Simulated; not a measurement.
# The cost of calculations on In4P2Cl6

In4P2Cl6 has 12 atoms, and is taken here as neutral and with spin multiplicity 3, which need not be its ground state. A run at the PBE0-D4/def2-SVP level (248 basis functions) finished in 52 s, on 4 threads of an Arm Neoverse V2. Every run below took under five minutes.

Neighbour distances: In–In 3.22 to 3.48 Å, In–Cl 2.33 to 2.90 Å, In–P 2.47 to 2.60 Å. Single points, run with an electronic-structure code. Settings: def2-SVP (248 functions); unrestricted; no search from other starts; core potential. Each one ran with 4 threads of an Arm Neoverse V2.
- PBE-D4 (started from an earlier run): 19 s; energy −4202.35919 hartree
- r²SCAN-D4 (started from an earlier run): 2.2 min; energy −4203.84438 hartree
- PBE0-D4: 52 s; energy −4202.62669 hartree

No ratio to PBE-D4 is drawn for r²SCAN-D4 or PBE0-D4, because of different settings or a start from an earlier run.

The PBE0-D4 run was launched with `dft run in.yaml --threads 4 --pin off --events-out ev --progress --plain --max-ram 6963MiB`.

Each time is the wall time of a single run on a shared host, where other jobs can slow it. The program was a development build of December 2026, and later builds may differ in speed. Results belong to these settings; their convergence is not shown here.
